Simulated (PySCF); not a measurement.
SF3 at 9 levels of theory: results, times and hardware

SF3 has 4 atoms, and is taken here with a charge of −1 and with spin multiplicity 1. A run at the CCSD(T)/def2-TZVPPD level (171 basis functions) finished in 8.2 min in PySCF, on 1 thread of an Intel Xeon Platinum 8259CL (Cascade Lake). Every run below took under ten minutes.

Neighbour distances: S–F 1.64 to 1.80 Å. Single points, computed with PySCF 2.14.0. Settings: def2-TZVPPD (171 functions); density fitting. Hardware for each run: 1 thread of an Intel Xeon Platinum 8259CL (Cascade Lake).

Method     Energy (hartree)  Correlation energy (hartree)  HOMO–LUMO gap (eV)  Wall time  Notes
PBE-D4     −697.47347        –                             2.72                14 s
SVWN5      −694.67839        –                             2.72                9.9 s
r²SCAN-D4  −697.75729        –                             3.29                19 s
B3LYP-D4   −697.93000        –                             4.45                9.6 s
PBE0-D4    −697.48132        –                             4.89                9.6 s
ωB97M-V    −697.81713        –                             7.78                58 s
PBE-QIDH   −697.35228        –                             –                   9.3 s      8 frozen orbitals
MP2        −696.94352        −0.97633                      –                   2.5 s      8 frozen orbitals
CCSD(T)    −696.98596        −1.01877                      –                   8.2 min    8 frozen orbitals

At the same numerical settings on the same kind of machine, ωB97M-V took about 4.0 times as long as PBE-D4, PBE-QIDH about 0.65 times and CCSD(T) about 34 times. A ratio under one can come from fewer iterations or a quieter host. No ratio to PBE-D4 is drawn for MP2, because of a very short run. The highest filled level lies above zero in at least one run, where the extra charge is then held only by the finite basis. MP2 gives 96 % of the correlation energy of CCSD(T).

The CCSD(T) run was launched with:
    python input.py

Times are wall-clock times, each measured once on a host shared with other jobs, which makes it rough. Results belong to these settings; their convergence is not shown here.
